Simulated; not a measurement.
TaNH4SO2 at 8 levels of theory: results, times and hardware

TaNH4SO2 has 9 atoms, and is taken here with a charge of +1 and with spin multiplicity 2. A run at the CCSD(T)/def2-TZVPP level (247 basis functions) needed 17 s, on one NVIDIA H100 GPU and 2 threads of an AMD EPYC 7R13 (Zen 3). Every run below took under five minutes.

Neighbour distances include: Ta–S 2.17 Å, Ta–O 1.90 Å, Ta–N 1.97 Å, O–H 0.96 Å. Single points, run with an electronic-structure code. Settings: unrestricted; core potential.

Method     Basis                       Energy (hartree)  Correlation energy (hartree)  Wall time  Hardware                                            Notes
PBE-D4     def2-TZVPP (247 functions)  −662.47660        –                             37 s       2 threads, AMD EPYC 7R13 (Zen 3)
r²SCAN-D4  def2-TZVPP (247 functions)  −662.72783        –                             85 s       2 threads, AMD EPYC 7R13 (Zen 3)
B3LYP-D4   def2-TZVPP (247 functions)  −662.86724        –                             50 s       2 threads, AMD EPYC 7R13 (Zen 3)
PBE0-D4    def2-TZVPP (247 functions)  −662.44587        –                             51 s       2 threads, AMD EPYC 7R13 (Zen 3)
ωB97M-V    def2-TZVPP (247 functions)  −662.63796        –                             1.9 min    2 threads, AMD EPYC 7R13 (Zen 3)
B2PLYP     def2-TZVPP (247 functions)  −662.44374        –                             80 s       2 threads, AMD EPYC 7R13 (Zen 3)                    8 frozen orbitals
MP2        def2-QZVPP (442 functions)  −661.82254        −1.34586                      25 s       1 × NVIDIA H100 + 2 threads, AMD EPYC 7R13 (Zen 3)  8 frozen orbitals
CCSD(T)    def2-TZVPP (247 functions)  −661.74913        −1.29439                      17 s       1 × NVIDIA H100 + 2 threads, AMD EPYC 7R13 (Zen 3)  8 frozen orbitals

No ratio to PBE-D4/def2-TZVPP is drawn for the higher levels, because of different hardware or settings or searches for a lower state.

The CCSD(T)/def2-TZVPP run was launched with:
    dft run in.yaml --threads 2 --pin off --events-out ev --progress --plain --max-ram 32768MiB --backend cuda --devices 0, --max-vram 18GiB

Times are wall-clock times, each measured once on a shared host, where other jobs can slow it. Other jobs may have used the GPU too. The program was a development build of December 2026, and later builds may differ in speed. Unless noted, its times include a search for a lower state from other starts. The results hold for the settings shown, and need not be converged.
